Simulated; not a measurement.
# C5H14N2: results and run times by method

C5H14N2 has 21 atoms, and is taken here with a charge of +1 and with spin multiplicity 2. A run at the MP2/def2-QZVPP level (819 basis functions) took 13 s, on one NVIDIA H100 GPU and 2 threads of an AMD EPYC 7R13 (Zen 3).

Neighbour distances: C–N 1.44 to 1.46 Å, C–C 1.52 Å, N–H 1.01 Å, C–H 1.09 to 1.11 Å. Single points, run with an electronic-structure code. Settings: unrestricted. Hardware for each run: one NVIDIA H100 GPU and 2 threads of an AMD EPYC 7R13 (Zen 3).

| Method | Basis | Energy (hartree) | Correlation energy (hartree) | Wall time | Notes |
| --- | --- | --- | --- | --- | --- |
| PBE-D4 | def2-TZVPP (413 functions) | −307.88028 | – | 4.9 s |  |
| r²SCAN-D4 | def2-TZVPP (413 functions) | −308.09442 | – | 6.5 s |  |
| B3LYP-D4 | def2-TZVPP (413 functions) | −308.30570 | – | 5.5 s |  |
| PBE0-D4 | def2-TZVPP (413 functions) | −307.91121 | – | 7.0 s |  |
| ωB97M-V | def2-TZVPP (413 functions) | −308.10352 | – | 6.5 s |  |
| B2PLYP | def2-TZVPP (413 functions) | −307.98442 | – | 4.8 s | 7 frozen orbitals |
| MP2 | def2-TZVPP (413 functions) | −307.48578 | −1.25607 | 3.3 s | 7 frozen orbitals |
| MP2 | def2-QZVPP (819 functions) | −307.58221 | −1.33794 | 13 s | 7 frozen orbitals |

No ratio to PBE-D4/def2-TZVPP is drawn for the higher levels, because of different settings or searches for a lower state.

The MP2/def2-QZVPP run was launched with `dft run in.yaml --threads 2 --pin off --events-out ev --progress --plain --max-ram 22528MiB --backend cuda --devices 0, --max-vram 18GiB`.

Times are wall-clock times, each measured once on a shared host, where other jobs can slow it. Other jobs may have used the GPU too. The program was a development build of December 2026, and later builds may differ in speed. Unless noted, its times include a search for a lower state from other starts. The results hold for the settings shown, and need not be converged.
